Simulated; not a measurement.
# Timings for B6Bi: PBE, CCSD(T) and more

B6Bi has 7 atoms, and is taken here with a charge of +1 and with spin multiplicity 1. A run at the CCSD(T)/def2-TZVPP level (236 basis functions) took 7.1 min, on 4 threads of an Arm Neoverse V2, building on an earlier run. Every run below took under ten minutes.

Neighbour distances: B–Bi 2.23 to 2.74 Å, B–B 1.57 to 2.06 Å. Single points, run with an electronic-structure code. Settings: no search from other starts; core potential; started from an earlier run. Each run used 4 threads of an Arm Neoverse V2.

| Method | Basis | Energy (hartree) | Correlation energy (hartree) | HOMO–LUMO gap (eV) | Wall time | Notes |
| --- | --- | --- | --- | --- | --- | --- |
| PBE-D4 | def2-TZVP (236 functions) | −363.09476 | – | 1.50 | 2.6 s | also forces |
| B97M-V | def2-TZVP (236 functions) | −363.37383 | – | 1.81 | 9.5 s |  |
| r²SCAN-D4 | def2-TZVP (236 functions) | −363.28464 | – | 1.74 | 4.5 s |  |
| PBE0-D4 | def2-TZVP (236 functions) | −363.07733 | – | 3.05 | 3.9 s |  |
| r²SCAN0-D4 | def2-TZVP (236 functions) | −363.20620 | – | 3.19 | 5.5 s |  |
| ωB97X-V | def2-TZVP (236 functions) | −363.18689 | – | 6.83 | 8.5 s |  |
| MP2 | def2-TZVP (236 functions) | −362.15677 | −1.00595 | – | 3.8 s | 10 frozen orbitals |
| CCSD(T) | def2-TZVPP (236 functions) | −362.18246 | −1.03165 | – | 7.1 min | 10 frozen orbitals |

No ratio to PBE-D4/def2-TZVP is drawn for the higher levels, since the runs differ in settings.

The CCSD(T)/def2-TZVPP run was launched with `dft run in.yaml --threads 4 --pin off --events-out ev --progress --plain --max-ram 4787MiB`.

Each time is the wall time of a single run on a shared host, where other jobs can slow it. The times of the program are those of a development build of December 2026. Results belong to these settings; their convergence is not shown here.
